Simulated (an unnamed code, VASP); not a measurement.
The cost of calculations on RbAsS3

The system is a crystal of composition RbAsS3. A relaxation of cell and atoms at the r²SCAN+rVV10 level (5 atoms, 4×4×4 k mesh) finished in 92 s in the unnamed code, on 2 threads of an AMD EPYC (Zen 3).

Starting cell: 5 atoms, space group R3m, edges of 5.452 Å, angles of 80°, 31.08 Å³ per atom. Relaxation of cell and atoms, run with the unnamed code. Settings: plane waves to 500 eV with PAW; a 4×4×4 k mesh; no spin polarisation. r²SCAN+rVV10 took 92 s on 2 threads of an AMD EPYC (Zen 3). Result: relaxed volume 30.12 Å³/atom, gap 1.03 eV.

The cell is the same as at the start above. Single point with forces and stress, run with VASP 6.6.1. Settings: plane waves to 500 eV with PAW (As, Rb_sv, S); a 4×4×4 k mesh; no spin polarisation; PBEsol. Result: gap 0.70 eV, pressure 0.1 GPa, largest force 0.046 eV/Å.

The r²SCAN+rVV10 run was launched with:
    dft run input.yaml --threads 2 --pin off --max-ram 2211MiB --backend cpu --events-out ev --progress --plain --runs-dir out

Each time is the wall time of a single run on a host shared with other jobs, which makes it rough. The unnamed code was a development build of December 2026, and later builds may differ in speed. Gaps are read on the k mesh, which can miss the band edges. The results hold for the settings shown, and need not be converged.
